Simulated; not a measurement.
# The cost of calculations on C4H4PdS4

C4H4PdS4 has 13 atoms, and is taken here as neutral and with spin multiplicity 1. A run at the RPA@PBE/def2-TZVP level (336 basis functions) finished in 33 s, on 4 threads of an Intel Xeon at 2.5 GHz, building on an earlier run. Every run below took under five minutes.

Neighbour distances: Pd–S 2.28 Å, C–S 1.70 Å, C–C 1.38 Å, C–H 1.10 Å. Single points, run with an electronic-structure code. Settings: def2-TZVP (336 functions); no search from other starts; core potential; started from an earlier run. Each run used 4 threads of an Intel Xeon at 2.5 GHz.

| Method | Energy (hartree) | Correlation energy (hartree) | HOMO–LUMO gap (eV) | Wall time | Notes |
| --- | --- | --- | --- | --- | --- |
| PBE-D4 | −1874.90764 | – | 0.99 | 12 s |  |
| r²SCAN-D4 | −1875.58856 | – | 1.03 | 22 s |  |
| HF | −1871.01868 | – | 4.61 | 27 s |  |
| B3LYP-D4 | −1875.84571 | – | 1.74 | 36 s | also forces |
| PBE0-D4 | −1874.97026 | – | 1.95 | 29 s |  |
| MP2 | −1872.97657 | −1.95788 | – | 2.1 min | 24 frozen orbitals |
| RPA@PBE | −1873.77236 | −2.88130 | – | 33 s | 24 frozen orbitals |

No ratio to PBE-D4 is drawn for the higher levels, because of different settings or a start from an earlier run.

The RPA@PBE run was launched with `dft run in.yaml --threads 4 --pin off --events-out ev --progress --plain --max-ram 4787MiB`.

Times are wall-clock times, each measured once on a host shared with other jobs, which makes it rough. The program was a development build of December 2026, and later builds may differ in speed. Results belong to these settings; their convergence is not shown here.
